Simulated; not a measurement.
# How long does r²SCAN take for C5H5ClO2?

C5H5ClO2 (SMILES O=CC1=C(Cl)OCC1) has 13 atoms, and is taken here as neutral and with spin multiplicity 1. A run at the r²SCAN-D4/def2-SVP level (141 basis functions) needed 0.88 s, on 4 threads of an AMD EPYC 9R45 (Zen 5). Every run below took under ten seconds.

Neighbour distances: C–Cl 1.69 Å, C–O 1.21 to 1.44 Å, C–C 1.35 to 1.54 Å, C–H 1.09 to 1.11 Å. Single points, run with an electronic-structure code. Hardware for each run: 4 threads of an AMD EPYC 9R45 (Zen 5).
- r²SCAN-D4 (def2-SVP, 141 functions; no search from other starts): 0.88 s; energy −803.54162 hartree
- HF (STO-3G, 49 functions): 0.14 s; energy −792.15823 hartree

No cost ratio is given, since the runs differ in settings.

The r²SCAN-D4/def2-SVP run was launched with `dft run input.yaml --threads 4 --pin off --max-ram 7830MiB --events-out events.jsonl --progress --plain --runs-dir runs`.

Each time is the wall time of a single run on a host shared with other jobs, which makes it rough. The program was a development build of December 2026, and later builds may differ in speed. Unless noted, its times include a search for a lower state from other starts. The results hold for the settings shown, and need not be converged.
